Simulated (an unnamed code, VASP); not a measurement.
# Timings for MgS: PBEsol, HSE06 and more

The system is a periodic cell of composition MgS. A run at the HSE06 level (64 atoms, 1×1×1 shifted k mesh) took 12 min in the unnamed code, on 7 threads of an Arm Neoverse V2.

Cell: 64 atoms, space group F-43m, edges of 11.303 Å, angles of 90°, 22.56 Å³ per atom. Single points with forces, populations and analysis of states, computed with the unnamed code. Settings: no spin polarisation.

| Method | Basis | k mesh | Gap (eV) | Largest force (eV/Å) | Wall time | Hardware | Notes |
| --- | --- | --- | --- | --- | --- | --- | --- |
| PBEsol | PAW, 420 eV | 1×1×1 shifted | 4.05 | 0.006 | 65 s | 7 threads, Arm Neoverse V2 | symmetry off; also stress |
| r²SCAN | PAW, 500 eV | 1×1×1 shifted | 4.82 | 0.005 | 1.8 min | 7 threads, Arm Neoverse V2 | symmetry off |
| HSE06 | PAW, 420 eV | 1×1×1 shifted | 5.29 | 0.005 | 12 min | 7 threads, Arm Neoverse V2 | symmetry off |
| HSE06 | PAW, 420 eV | 1×1×1 | 4.57 | 0.000 | 33 s | 1 × NVIDIA GB300 + 8 threads, Arm Neoverse V2 |  |

No ratio to PBEsol is drawn for r²SCAN, HSE06 (CPU) or HSE06 (GPU), since the runs differ in hardware or settings. From PBEsol to HSE06 (CPU) the gap goes from 4.05 to 5.29 eV.

The cell is the same as above. Single points, run with VASP 6.6.1. Settings: no spin polarisation.

| Method | Basis | k mesh | Gap (eV) | Pressure (GPa) | Hardware | Notes |
| --- | --- | --- | --- | --- | --- | --- |
| PBEsol | PAW (Mg, S), 520 eV | 1×1×1 shifted | 4.05 | −0.1 | 1 MPI rank, Intel Xeon Platinum 8481C (Sapphire Rapids) | symmetry off |
| r²SCAN | PAW (Mg, S), 660 eV | 1×1×1 | 4.15 | 0.1 | 1 MPI rank, AMD EPYC (Zen 5) |  |
| HSE06 | PAW (Mg, S), 520 eV | 1×1×1 | 4.55 | 0.2 | 1 × NVIDIA H100 + 1 MPI rank, AMD EPYC 7R13 (Zen 3) | PRECFOCK = Fast |

The HSE06 (unnamed code, CPU) run was launched with `dft run in.yaml --threads 7 --pin off --max-ram 13300MiB --runs-dir r --events-out ev --progress --plain`.

Times are wall-clock times, each measured once on a host shared with other jobs, which makes it rough. Other jobs may have used the GPU too. The unnamed code was a development build of December 2026, and later builds may differ in speed. Gaps are read on the k mesh, which can miss the band edges. Results belong to these settings; their convergence is not shown here.
